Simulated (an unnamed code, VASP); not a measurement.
# Ge18Cl2 at 2 levels of theory: results, times and hardware

The system is a slab of composition Ge18Cl2. A run at the HSE06 level (20 atoms, 4×4×1 k mesh) took 19 s in the unnamed code, on one NVIDIA GB200 GPU and 8 threads of an Arm Neoverse V2.

Cell: 20 atoms, edges of 4.013, 4.013 and 42.534 Å, angles of 90°, 90° and 120°. Single point with forces, populations and analysis of states, run with the unnamed code. Settings: plane waves to 420 eV with PAW; a 4×4×1 k mesh; no spin polarisation. HSE06 took 19 s on one NVIDIA GB200 GPU and 8 threads of an Arm Neoverse V2. Result: gap 0.85 eV, largest force 0.095 eV/Å.

The cell is the same as above. Single point with forces and stress, computed with VASP 6.6.1. Settings: plane waves to 410 eV with PAW (Cl, Ge_d); a 6×6×1 k mesh; no spin polarisation; PBEsol. Result: gap 0.11 eV, largest force 0.042 eV/Å.

The HSE06 run was launched with `dft run in.yaml --threads 8 --pin off --max-ram 118750MiB --runs-dir r --events-out ev --progress --plain --backend cuda --devices 0, --max-vram 170GiB`.

Times are wall-clock times, each measured once on a shared host, where other jobs can slow it. Other jobs may have used the GPU too. The times of the unnamed code are those of a development build of December 2026. Gaps lie between the cell's highest filled and lowest empty level on the k mesh. The results hold for the settings shown, and need not be converged.
